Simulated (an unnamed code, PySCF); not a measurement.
# What PBE and CCSDT(Q) cost for NH2O

NH2O has 4 atoms, and is taken here with a charge of +1 and with spin multiplicity 1. A run at the CCSDT(Q)/cc-pVDZ level (38 basis functions) took 24 s in the unnamed code, on 1 thread of an Intel Xeon Platinum 8259CL (Cascade Lake).

Neighbour distances: N–O 1.26 Å, N–H 1.01 Å. Single points, computed with the unnamed code. Hardware for each run: 1 thread of an Intel Xeon Platinum 8259CL (Cascade Lake).

| Method | Basis | Energy (hartree) | Correlation energy (hartree) | Wall time | Notes |
| --- | --- | --- | --- | --- | --- |
| PBE | cc-pVDZ (38 functions) | −130.61876 | – | 1.7 s | unrestricted |
| r²SCAN | cc-pVDZ (38 functions) | −130.68182 | – | 2.6 s | unrestricted |
| HF | cc-pVDZ (38 functions) | −130.08144 | – | 0.72 s | unrestricted |
| B3LYP | cc-pVDZ (38 functions) | −130.74872 | – | 1.3 s | unrestricted |
| PBE0 | cc-pVDZ (38 functions) | −130.60750 | – | 1.1 s | unrestricted |
| ωB97M-V | cc-pVDZ (38 functions) | −130.70796 | – | 2.7 s | unrestricted |
| B2PLYP | cc-pVDZ (38 functions) | −130.63303 | – | 3.3 s | 2 frozen orbitals; unrestricted |
| MP2 | def2-SVP (38 functions) | −130.31041 | −0.37063 | 0.45 s | no frozen orbitals |
| RPA@PBE | cc-pVDZ (38 functions) | −130.59193 | −0.55198 | 2.6 s | 2 frozen orbitals; unrestricted |
| CCSD(T) | cc-pVDZ (38 functions) | −130.45126 | −0.36982 | 3.6 s | no frozen orbitals; unrestricted |
| CCSDT | cc-pVDZ (38 functions) | −130.45347 | −0.39499 | 96 s | no frozen orbitals; also forces |
| CCSDT(Q) | cc-pVDZ (38 functions) | −130.45158 | −0.37013 | 24 s | 2 frozen orbitals; unrestricted |

No ratio to PBE/cc-pVDZ is drawn for the higher levels, because of different settings or searches for a lower state. ⟨S²⟩ of the unrestricted determinant reaches 0.58, against 0.00 for a pure spin state. The T1 diagnostic reaches 0.094, so coupled cluster is less dependable here than usual.

Another geometry was used too. Neighbour distances: N–O 1.28 Å, N–H 1.02 Å. Single points, run with PySCF 2.14.0. Settings: STO-3G (12 functions). Each run used 1 thread of an Arm Neoverse V1.

| Method | Energy (hartree) | Correlation energy (hartree) | HOMO–LUMO gap (eV) | Notes |
| --- | --- | --- | --- | --- |
| PBE | −128.89263 | – | 1.09 |  |
| r²SCAN | −128.97711 | – | 1.74 |  |
| B3LYP | −129.01515 | – | 4.22 |  |
| B2PLYP | −128.86047 | – | – | 2 frozen orbitals |
| MP2 | −128.52658 | −0.14032 | – | 2 frozen orbitals |
| CISD | −128.54398 | −0.15771 | – | 2 frozen orbitals |
| CCSD(T) | −128.55655 | −0.17028 | – | 2 frozen orbitals |
| CCSDT(Q) | −128.55783 | −0.17156 | – | 2 frozen orbitals |

No ratio to PBE is drawn for the higher levels, because of a very short run. CCSDT(Q) lies 1.28 millihartree below CCSD(T).

The CCSDT(Q)/cc-pVDZ run was launched with `dft run in.yaml --threads 1 --pin off --events-out ev --progress --plain --max-ram 2393MiB`.

Times are wall-clock times, each measured once on a shared host, where other jobs can slow it. The unnamed code was a development build of December 2026, and later builds may differ in speed. Unless noted, its times include a search for a lower state from other starts. Results belong to these settings; their convergence is not shown here.
